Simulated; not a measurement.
# The cost of calculations on C4H8GeSSi

C4H8GeSSi (SMILES SC1=[C]([GeH3])C=C[SiH2]1) has 15 atoms, and is taken here as neutral and with spin multiplicity 1. A run at the r²SCAN-D4/def2-SVP level (164 basis functions) needed 12 s, on 2 threads of an AMD EPYC (Zen 3). Every run below took under a minute.

Neighbour distances include: Ge–C 1.94 Å, C–S 1.74 Å, Si–C 1.87 to 1.90 Å, C–C 1.34 to 1.45 Å. Single points, run with an electronic-structure code. Each one ran with 2 threads of an AMD EPYC (Zen 3).

| Method | Basis | Energy (hartree) | HOMO–LUMO gap (eV) | Wall time | Notes |
| --- | --- | --- | --- | --- | --- |
| r²SCAN-D4 | def2-SVP (164 functions) | −2921.13506 | 2.79 | 12 s | no search from other starts |
| HF | STO-3G (64 functions) | −2884.78911 | – | 2.4 s |  |

No cost ratio is given, since the runs differ in settings.

The r²SCAN-D4/def2-SVP run was launched with `dft run input.yaml --threads 2 --pin off --max-ram 5220MiB --events-out events.jsonl --progress --plain --runs-dir runs`.

Times are wall-clock times, each measured once on a host shared with other jobs, which makes it rough. The times of the program are those of a development build of December 2026. Unless noted, its times include a search for a lower state from other starts. The results hold for the settings shown, and need not be converged.
